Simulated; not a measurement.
# How long does CCSD(T) take for C4H3Cl2FO?

C4H3Cl2FO (SMILES O=C=CC(F)(Cl)CCl) has 11 atoms, and is taken here as neutral and with spin multiplicity 1. A run at the CCSD(T)/def2-SVP level (135 basis functions) finished in 25 s, on 4 threads of an Arm Neoverse V1. Every run below took under a minute.

Neighbour distances include: C–Cl 1.78 to 1.83 Å, C–F 1.37 Å, C–O 1.16 Å, C–C 1.32 to 1.53 Å. Single points, run with an electronic-structure code. Hardware for each run: 4 threads of an Arm Neoverse V1.

| Method | Basis | Energy (hartree) | Correlation energy (hartree) | Wall time | Notes |
| --- | --- | --- | --- | --- | --- |
| MP2 | def2-TZVPP (312 functions) | −1248.12377 | −1.48948 | 8.7 s | 16 frozen orbitals |
| CCSD(T) | def2-SVP (135 functions) | −1247.17139 | −1.24468 | 25 s | 16 frozen orbitals |

No ratio is drawn from the two times, since the runs differ in settings.

Another geometry was used too. Neighbour distances include: C–Cl 1.77 to 1.82 Å, C–F 1.37 Å, C–O 1.15 Å, C–C 1.30 to 1.53 Å. Single point, computed with an electronic-structure code. Settings: def2-SVP (135 functions); no search from other starts. r²SCAN-D4 took 2.1 s on 4 threads of an Arm Neoverse V1. Result: energy −1248.90115 hartree.

The CCSD(T)/def2-SVP run was launched with `dft run input.yaml --threads 4 --pin off --max-ram 7830MiB --events-out events.jsonl --progress --plain --runs-dir runs`.

Times are wall-clock times, each measured once on a shared host, where other jobs can slow it. The program was a development build of December 2026, and later builds may differ in speed. Unless noted, its times include a search for a lower state from other starts. The results hold for the settings shown, and need not be converged.
